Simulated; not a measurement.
# What PBE and r²SCAN cost for Rb2Mg

The system is a crystal of composition Rb2Mg. A run at the r²SCAN+SOC level (6 atoms, 4×4×4 k mesh) took 9.1 min, on 2 threads of an Intel Xeon Platinum 8488C (Sapphire Rapids). Every run below took under ten minutes.

Cell: 6 atoms, space group I4/mcm, edges of 7.929 Å, angles of 101.8°, 101.8° and 126.3°, 59.75 Å³ per atom. Single points with forces and stress, computed with an electronic-structure code. Settings: plane waves to 420 eV with PAW; a 5×5×5 k mesh; no spin polarisation.
- LDA: 9.9 s on 1 thread of an Intel Xeon at 2.3 GHz; no gap, pressure −0.7 GPa, largest force 0.025 eV/Å
- PBE: 11 s on 2 threads of an Intel Xeon at 2.5 GHz (Skylake/Cascade Lake); no gap, pressure 0.0 GPa, largest force 0.007 eV/Å

No ratio is drawn from the two times, since the runs differ in hardware and settings.

Another cell: 6 atoms, space group I4/mcm, edges of 8.136 Å, angles of 101.8°, 101.8° and 126.3°, 64.53 Å³ per atom. Single point with forces, stress, bands on a path and band characters, run with an electronic-structure code. Settings: plane waves to 500 eV with fully relativistic PAW; a 4×4×4 k mesh; noncollinear spin. r²SCAN+SOC took 9.1 min on 2 threads of an Intel Xeon Platinum 8488C (Sapphire Rapids). Result: no gap, pressure −0.3 GPa, largest force 0.056 eV/Å.

The r²SCAN+SOC run was launched with `dft run input.yaml --threads 2 --pin off --max-ram 5632MiB --backend cpu --events-out ev --progress --plain --runs-dir out`.

Times are wall-clock times, each measured once on a host shared with other jobs, which makes it rough. The program was a development build of December 2026, and later builds may differ in speed. With spin, its times can include a search for a lower state. The results hold for the settings shown, and need not be converged.
